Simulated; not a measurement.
# How long does PBE0 take for Be4Se4?

Be4Se4 has 8 atoms, and is taken here with a charge of −1 and with spin multiplicity 2. A run at the PBE0-D4/def2-SVP level (164 basis functions) finished in 17 s, on 4 threads of an Arm Neoverse N1. Every run below took under a minute.

Neighbour distances: Be–Se 2.02 Å. Single points, computed with an electronic-structure code. Settings: def2-SVP (164 functions); unrestricted; no search from other starts. Each run used 4 threads of an Arm Neoverse N1.
- PBE-D4 (started from an earlier run): 10 s; energy −9662.82322 hartree
- r²SCAN-D4 (started from an earlier run): 26 s; energy −9664.33087 hartree
- PBE0-D4: 17 s; energy −9663.15522 hartree

No ratio to PBE-D4 is drawn for r²SCAN-D4 or PBE0-D4, because of different settings or a start from an earlier run. The highest filled level lies above zero in at least one run, where the extra charge is then held only by the finite basis.

The PBE0-D4 run was launched with `dft run in.yaml --threads 4 --pin off --events-out ev --progress --plain --max-ram 4787MiB`.

Each time is the wall time of a single run on a host shared with other jobs, which makes it rough. The times of the program are those of a development build of December 2026. The results hold for the settings shown, and need not be converged.
